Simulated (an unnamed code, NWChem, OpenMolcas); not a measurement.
# The cost of calculations on CH5OSi

CH5OSi (SMILES [CH2][SiH2]O) has 8 atoms, and is taken here as neutral and with spin multiplicity 2. A run at the CCSD(T)/def2-SVPD level (107 basis functions) finished in 1.9 min in the unnamed code, on 1 thread of an Arm Neoverse V2.

Neighbour distances include: Si–O 1.65 Å, Si–C 1.84 Å, Si–H 1.48 to 1.49 Å, O–H 0.96 Å. Single points, run with the unnamed code. Settings: def2-SVPD (107 functions); unrestricted. Each one ran with 1 thread of an Arm Neoverse V2.

| Method | Energy (hartree) | Correlation energy (hartree) | Wall time | Notes |
| --- | --- | --- | --- | --- |
| SVWN5 | −403.53512 | – | 6.3 s |  |
| revPBE | −405.53875 | – | 10 s |  |
| r²SCAN | −405.54996 | – | 19 s |  |
| HF | −404.40652 | – | 4.2 s |  |
| B3LYP | −405.66343 | – | 13 s |  |
| BHLYP | −405.57883 | – | 12 s |  |
| PBE0 | −405.38416 | – | 13 s |  |
| B2PLYP | −405.40115 | – | 14 s | 7 frozen orbitals |
| MP2 | −404.82984 | −0.42332 | 4.5 s | 7 frozen orbitals |
| CCSD(T) | −404.88182 | −0.47530 | 1.9 min | 7 frozen orbitals |

No ratio to SVWN5 is drawn for the higher levels, because of different settings or searches for a lower state. MP2 gives 89 % of the correlation energy of CCSD(T).

The geometry is the same as above. Single points, run with OpenMolcas 26.06. Settings: def2-SVPD (107 functions); unrestricted. Hardware for each run: 1 thread of an AMD EPYC 7R43 (Zen 3).

| Method | Energy (hartree) | Dipole (D) | Notes |
| --- | --- | --- | --- |
| PBE | −405.34303 | 1.64 | also forces |
| r²SCAN | −405.54997 | 1.70 |  |
| HF | −404.40652 | 1.89 | also forces |
| PBE0 | −405.38416 | 1.73 | also forces |

On like hardware and at like settings, PBE0 took about as long as PBE. No ratio to PBE is drawn for r²SCAN, since the runs differ in settings.

The geometry is the same as above. Single points with forces, computed with NWChem 7.3.0. Settings: def2-SVPD (107 functions); unrestricted. Each run used 1 thread of an Intel Xeon Platinum 8488C (Sapphire Rapids).

| Method | Energy (hartree) | Correlation energy (hartree) | Dipole (D) | Notes |
| --- | --- | --- | --- | --- |
| PBE | −405.34303 | – | 1.64 |  |
| HF | −404.40652 | – | 1.89 |  |
| B3LYP | −405.66343 | – | 1.71 |  |
| MP2 | −404.82984 | −0.42332 | – | 7 frozen orbitals |

At the same numerical settings on the same kind of machine, B3LYP took about as long as PBE. No ratio to PBE is drawn for MP2, since the runs differ in settings.

The CCSD(T) run was launched with `dft run input.yaml --threads 1 --pin off --max-ram 3480MiB --events-out events.jsonl --progress --plain --runs-dir runs`.

Times are wall-clock times, each measured once on a host shared with other jobs, which makes it rough. The unnamed code was a development build of December 2026, and later builds may differ in speed. Unless noted, its times include a search for a lower state from other starts. The results hold for the settings shown, and need not be converged.
